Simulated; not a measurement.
# ZrNbP: results and run times by method

The system is a crystal of composition ZrNbP. A relaxation of cell and atoms at the r²SCAN level (12 atoms, 4×8×4 k mesh) finished in 94 s, on 4 threads of an Intel Xeon 6975P-C (Granite Rapids).

Starting cell: 12 atoms, space group Pnma, edges of 6.886, 3.571 and 8.337 Å, angles of 90°, 17.08 Å³ per atom. Relaxations of cell and atoms, computed with an electronic-structure code. Settings: no spin polarisation.

| Method | Basis | k mesh | Relaxed volume (Å³/atom) | Gap (eV) | Wall time | Hardware | Notes |
| --- | --- | --- | --- | --- | --- | --- | --- |
| PBE | PAW, 420 eV | 6×10×6 | 17.14 | none | 10 min | 1 thread, Arm Neoverse V2 | also fields on a grid |
| r²SCAN | PAW (an earlier set), 500 eV | 4×8×4 | 17.10 | none | 94 s | 4 threads, Intel Xeon 6975P-C (Granite Rapids) |  |

No cost ratio is given, since the runs differ in hardware and settings.

The r²SCAN run was launched with `dft run input.yaml --threads 4 --pin off --max-ram 10240MiB --backend cpu --events-out ev --progress --plain --runs-dir out`.

Each time is the wall time of a single run on a host shared with other jobs, which makes it rough. The program was a development build of December 2026, and later builds may differ in speed. The results hold for the settings shown, and need not be converged.
